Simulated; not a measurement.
# TiSi18N24: results and run times by method

The system is a supercell of composition TiSi18N24 with a charge of +1 per cell. A run at the r²SCAN level (43 atoms, 1×1×1 shifted k mesh) finished in 50 s, on 8 threads of an Intel Xeon Platinum 8488C (Sapphire Rapids). Every run below took under a minute.

Cell: 43 atoms, edges of 7.663, 7.663 and 8.778 Å, angles of 90°, 90° and 120°, 10.38 Å³ per atom. Single points with forces, computed with an electronic-structure code. Settings: spin-polarised; total moment held. Each one ran with 8 threads of an Intel Xeon Platinum 8488C (Sapphire Rapids).

| Method | Basis | k mesh | Gap (eV) | Largest force (eV/Å) | Net moment (μB) | Wall time | Notes |
| --- | --- | --- | --- | --- | --- | --- | --- |
| PBE | PAW (an earlier set), 420 eV | 2×2×2 shifted | 0.66 | 0.163 | 1.00 | 13 s | started from an earlier run; also populations, field gradients and analysis of states |
| r²SCAN | PAW (an earlier set), 500 eV | 1×1×1 shifted | 1.14 | 0.444 | 1.00 | 50 s |  |

No ratio is drawn from the two times, since the runs differ in settings.

The r²SCAN run was launched with `dft run input.yaml --threads 8 --pin off --max-ram 18841MiB --backend cpu --events-out ev --progress --plain --runs-dir out`.

Times are wall-clock times, each measured once on a host shared with other jobs, which makes it rough. The times of the program are those of a development build of December 2026. With spin, its times can include a search for a lower state. Gaps lie between the cell's highest filled and lowest empty level on the k mesh. The 1×1×1 mesh is coarse, and a denser one would cost more. Some runs may not have reached the lowest state. Results belong to these settings; their convergence is not shown here.
